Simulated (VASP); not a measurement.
# Ge2Si18: results and run times by method

The system is an interface cell of composition Ge2Si18. A run at the HSE06 level (20 atoms, 4×3×1 k mesh) needed 15 min in VASP, on one NVIDIA H100 GPU and 4 MPI ranks on an AMD EPYC 7R13 (Zen 3).

Cell: 20 atoms, edges of 4.013, 5.676 and 19.003 Å, angles of 90°. Single points with forces, stress and fields on a grid, computed with VASP 6.6.1. Settings: plane waves to 410 eV with PAW (Ge_d, Si); no spin polarisation.
- PBEsol (6×4×1 mesh): 4.2 min with 1 MPI rank on an Intel Xeon; gap 0.15 eV, largest force 0.018 eV/Å
- HSE06 (4×3×1 mesh; PRECFOCK = Fast): 15 min on one NVIDIA H100 GPU and 4 MPI ranks on an AMD EPYC 7R13 (Zen 3); gap 0.83 eV, largest force 0.017 eV/Å

No ratio is drawn from the two times, since the runs differ in hardware and settings. The time of HSE06 includes a first step with PBE, which took 36 s. A busy host probably lengthened the run of HSE06.

Each step of the HSE06 run was launched with `mpirun -np 4 vasp_std > vasp.out`.

Each time is the wall time of a single run on a shared host, where other jobs can slow it. Other jobs may have used the GPU too. Gaps lie between the cell's highest filled and lowest empty level on the k mesh. The results hold for the settings shown, and need not be converged.
